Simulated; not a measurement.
# Timings for SrPb15F32: PBEsol and HSE06

The system is a periodic cell of composition SrPb15F32. A run at the HSE06 level (96 atoms, 1×1×1 k mesh) finished in 53 s, on one NVIDIA GB300 GPU and 8 threads of an Arm Neoverse V2. Every run below took under a minute.

Cell: 96 atoms, space group Cmmm, edges of 11.780 Å, angles of 90°, 17.03 Å³ per atom. Single point with forces, populations and analysis of states, run with an electronic-structure code. Settings: plane waves to 420 eV with PAW; a 1×1×1 k mesh; no spin polarisation. HSE06 took 53 s on one NVIDIA GB300 GPU and 8 threads of an Arm Neoverse V2. Result: gap 5.79 eV, largest force 0.008 eV/Å.

Starting cell: 96 atoms, space group P1, edges of 11.780 Å, angles of 90°, 17.03 Å³ per atom. Relaxation of the atoms and part of the cell, computed with an electronic-structure code. Further output: populations. Settings: plane waves to 420 eV with PAW; a 1×1×1 shifted k mesh; no spin polarisation; symmetry off. PBEsol took 9.9 s on one NVIDIA GB300 GPU and 8 threads of an Arm Neoverse V2. Result: relaxed volume 17.03 Å³/atom, gap 4.65 eV.

The HSE06 run was launched with `dft run in.yaml --threads 8 --pin off --max-ram 118750MiB --runs-dir r --events-out ev --progress --plain --backend cuda --devices 0,`.

Each time is the wall time of a single run on a host shared with other jobs, which makes it rough. Other jobs may have used the GPU too. The times of the program are those of a development build of December 2026. Gaps are read on the k mesh, which can miss the band edges. Results belong to these settings; their convergence is not shown here.
